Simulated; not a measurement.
# C3H5FO at 11 levels of theory: results, times and hardware

C3H5FO (SMILES CC(O)=CF) has 10 atoms, and is taken here as neutral and with spin multiplicity 1. A run at the CCSD(T)/def2-TZVPP level (225 basis functions) took 27 s, on 4 threads of an AMD EPYC 9R45 (Zen 5). Every run below took under a minute.

Neighbour distances include: C–F 1.36 Å, C–O 1.35 Å, C–C 1.33 to 1.48 Å, O–H 0.96 Å. Single points, computed with an electronic-structure code. Hardware for each run: 4 threads of an AMD EPYC 9R45 (Zen 5).

| Method | Basis | Energy (hartree) | Correlation energy (hartree) | HOMO–LUMO gap (eV) | Dipole (D) | Wall time | Notes |
| --- | --- | --- | --- | --- | --- | --- | --- |
| LDA | def2-TZVPP (225 functions) | −290.23259 | – | 5.22 | – | 0.40 s |  |
| revPBE-D4 | def2-TZVPP (225 functions) | −292.42150 | – | 5.28 | – | 0.60 s |  |
| B97M-V | def2-TZVPP (225 functions) | −292.43567 | – | 5.87 | – | 1.7 s |  |
| r²SCAN-D4 | def2-TZVPP (225 functions) | −292.34431 | – | 5.75 | 0.99 | 1.1 s | also forces |
| BHLYP-D4 | def2-TZVPP (225 functions) | −292.34892 | – | 9.53 | – | 0.80 s |  |
| HSE06-D4 | def2-TZVPP (225 functions) | −292.16482 | – | 6.77 | – | 0.80 s |  |
| PBE0-D4 | def2-TZVPP (225 functions) | −292.17934 | – | 7.56 | – | 0.70 s |  |
| B2PLYP | def2-TZVPP (225 functions) | −292.28246 | – | – | – | 1.4 s | 5 frozen orbitals |
| MP2 | cc-pVTZ-DK (220 functions) | −292.06251 | −0.98391 | – | – | 0.85 s | 5 frozen orbitals |
| RPA@PBE | def2-TZVPP (225 functions) | −292.39474 | −1.54029 | – | – | 1.4 s | 5 frozen orbitals |
| CCSD(T) | def2-TZVPP (225 functions) | −291.95509 | −1.04461 | – | – | 27 s | 5 frozen orbitals |

On like hardware and at like settings, B2PLYP/def2-TZVPP took about 0.82 times as long as B97M-V/def2-TZVPP, RPA@PBE/def2-TZVPP about 0.82 times and CCSD(T)/def2-TZVPP about 16 times. A ratio under one can come from fewer iterations or a quieter host. No ratio to B97M-V/def2-TZVPP is drawn for the other higher levels, because of different settings or a very short run.

The CCSD(T)/def2-TZVPP run was launched with `dft run in.yaml --threads 4 --pin off --events-out ev --progress --plain --max-ram 10444MiB`.

Each time is the wall time of a single run on a shared host, where other jobs can slow it. The program was a development build of December 2026, and later builds may differ in speed. Unless noted, its times include a search for a lower state from other starts. Results belong to these settings; their convergence is not shown here.
